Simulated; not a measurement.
Cu31SnO16: results and run times by method

The system is a supercell of composition Cu31SnO16 with a charge of +1 per cell. A run at the HSE06 level (48 atoms, 1×1×1 shifted k mesh) needed 17 s, on one NVIDIA GB200 GPU and 8 threads of an Arm Neoverse V2.

Cell: 48 atoms, edges of 8.445 Å, angles of 90°, 12.55 Å³ per atom. Single point with forces, populations and analysis of states, run with an electronic-structure code. Settings: plane waves to 420 eV with PAW; a 1×1×1 shifted k mesh; no spin polarisation; symmetry off. HSE06 took 17 s on one NVIDIA GB200 GPU and 8 threads of an Arm Neoverse V2. Result: gap 2.06 eV, largest force 0.219 eV/Å.

At one k point in this cell, the results of HSE06 may be off.

Starting cell: 48 atoms, edges of 8.445 Å, angles of 90°, 12.55 Å³ per atom. Its atoms' positions may differ from those above. Relaxation of the atoms, run with an electronic-structure code. Further output: populations. Settings: plane waves to 420 eV with PAW; a 1×1×1 shifted k mesh; no spin polarisation; symmetry off. PBEsol took 5.3 s on one NVIDIA GB200 GPU and 8 threads of an Arm Neoverse V2. Result: gap 1.13 eV.

The HSE06 run was launched with:
    dft run in.yaml --threads 8 --pin off --max-ram 118750MiB --runs-dir r --events-out ev --progress --plain --backend cuda --devices 0, --max-vram 170GiB

Times are wall-clock times, each measured once on a host shared with other jobs, which makes it rough. Other jobs may have used the GPU too. The times of the program are those of a development build of December 2026. Gaps lie between the cell's highest filled and lowest empty level on the k mesh. The 1×1×1 mesh is coarse, and a denser one would cost more. Results belong to these settings; their convergence is not shown here.
